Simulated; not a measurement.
# What r²SCAN and HSE06 cost for Zr2Si22

The system is a supercell of composition Zr2Si22. A run at the HSE06 level (24 atoms, 1×1×1 shifted k mesh) finished in 12 s, on one NVIDIA H100 GPU and 4 threads of an AMD EPYC 7R13 (Zen 3). Every run below took under a minute.

Cell: 24 atoms, edges of 7.683, 7.683 and 11.525 Å, angles of 60°, 20.04 Å³ per atom. Single points with forces, populations and analysis of states, computed with an electronic-structure code. Settings: a 1×1×1 shifted k mesh; no spin polarisation; symmetry off.

| Method | Basis | Gap (eV) | Largest force (eV/Å) | Wall time | Hardware |
| --- | --- | --- | --- | --- | --- |
| r²SCAN | PAW, 500 eV | 0.69 | 0.278 | 12 s | 4 threads, AMD EPYC 7R13 (Zen 3) |
| HSE06 | PAW, 420 eV | – | 0.255 | 12 s | 1 × NVIDIA H100 + 4 threads, AMD EPYC 7R13 (Zen 3) |

No cost ratio is given, since the runs differ in hardware and settings. At one k point in this cell, the results of HSE06 may be off.

The HSE06 run was launched with `dft run in.yaml --threads 4 --pin off --max-ram 61750MiB --runs-dir r --events-out ev --progress --plain --backend cuda --devices 0, --max-vram 37GiB`.

Times are wall-clock times, each measured once on a host shared with other jobs, which makes it rough. Other jobs may have used the GPU too. The times of the program are those of a development build of December 2026. Gaps lie between the cell's highest filled and lowest empty level on the k mesh. The 1×1×1 mesh is coarse, and a denser one would cost more. Results belong to these settings; their convergence is not shown here.
